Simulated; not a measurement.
CaLa: results and run times by method

The system is a crystal of composition CaLa. A relaxation at fixed volume at the r²SCAN level (2 atoms, 8×8×4 k mesh) finished in 8.2 s, on 4 threads of an Arm Neoverse V1. Every run below took under ten seconds.

Starting cell: 2 atoms, space group P-6m2, edges of 3.772, 3.772 and 6.318 Å, angles of 90°, 90° and 120°, 38.92 Å³ per atom. Relaxations at fixed volume, run with an electronic-structure code. Settings: an 8×8×4 k mesh; no spin polarisation. Hardware for each run: 4 threads of an Arm Neoverse V1.

Method  Basis        Gap (eV)  Wall time
PBEsol  PAW, 420 eV  none      4.0 s
r²SCAN  PAW, 500 eV  none      8.2 s

No cost ratio is given, since the runs differ in settings.

The r²SCAN run was launched with:
    dft run input.yaml --threads 4 --pin off --max-ram 6144MiB --backend cpu --events-out ev --progress --plain --runs-dir out

Each time is the wall time of a single run on a shared host, where other jobs can slow it. The times of the program are those of a development build of December 2026. Results belong to these settings; their convergence is not shown here.
